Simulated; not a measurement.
# Ga3AlN4 at 2 levels of theory: results, times and hardware

The system is a periodic cell of composition Ga3AlN4. A run at the r²SCAN level (96 atoms, 1×1×1 shifted k mesh) needed 14 s, on one NVIDIA H100 GPU and 4 threads of an AMD EPYC 7R13 (Zen 3). Every run below took under a minute.

Cell: 96 atoms, space group P1, edges of 9.490, 10.962 and 10.284 Å, angles of 90°, 11.14 Å³ per atom. Single point with forces, populations and analysis of states, run with an electronic-structure code. Settings: plane waves to 500 eV with PAW; a 1×1×1 shifted k mesh; no spin polarisation; symmetry off. r²SCAN took 14 s on one NVIDIA H100 GPU and 4 threads of an AMD EPYC 7R13 (Zen 3). Result: gap 3.93 eV, largest force 0.078 eV/Å.

Starting cell: 96 atoms, space group P1, edges of 9.497, 10.966 and 10.270 Å, angles of 90°, 11.14 Å³ per atom. Relaxation of the atoms and part of the cell, run with an electronic-structure code. Further output: populations. Settings: plane waves to 420 eV with PAW; a 1×1×1 shifted k mesh; no spin polarisation; symmetry off. PBEsol took 29 s on one NVIDIA H100 GPU and 4 threads of an AMD EPYC 7R13 (Zen 3). Result: relaxed volume 11.14 Å³/atom, gap 3.42 eV.

The r²SCAN run was launched with `dft run in.yaml --threads 4 --pin off --max-ram 61750MiB --runs-dir r --events-out ev --progress --plain --backend cuda --devices 0, --max-vram 37GiB`.

Times are wall-clock times, each measured once on a host shared with other jobs, which makes it rough. Other jobs may have used the GPU too. The program was a development build of December 2026, and later builds may differ in speed. Gaps are read on the k mesh, which can miss the band edges. The results hold for the settings shown, and need not be converged.
